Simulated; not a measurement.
# Timings for Hg2TeF2: PBE, PBE0 and more

Hg2TeF2 has 5 atoms, and is taken here as neutral and with spin multiplicity 3, which need not be its ground state. A run at the PBE0-D4/def2-TZVP level (198 basis functions) finished in 17 s, on 4 threads of an Arm Neoverse N1.

Neighbour distances: Hg–Te 2.61 Å, Hg–F 1.96 Å. Single points, run with an electronic-structure code. Settings: def2-TZVP (198 functions); unrestricted; no search from other starts; core potential. Each one ran with 4 threads of an Arm Neoverse N1.
- PBE-D4 (started from an earlier run): 8.5 s; energy −774.64034 hartree
- r²SCAN-D4 (started from an earlier run): 19 s; energy −774.90956 hartree
- PBE0-D4: 17 s; energy −774.55805 hartree

No ratio to PBE-D4 is drawn for r²SCAN-D4 or PBE0-D4, because of different settings or a start from an earlier run.

The PBE0-D4 run was launched with `dft run in.yaml --threads 4 --pin off --events-out ev --progress --plain --max-ram 3916MiB`.

Each time is the wall time of a single run on a shared host, where other jobs can slow it. The program was a development build of December 2026, and later builds may differ in speed. The results hold for the settings shown, and need not be converged.
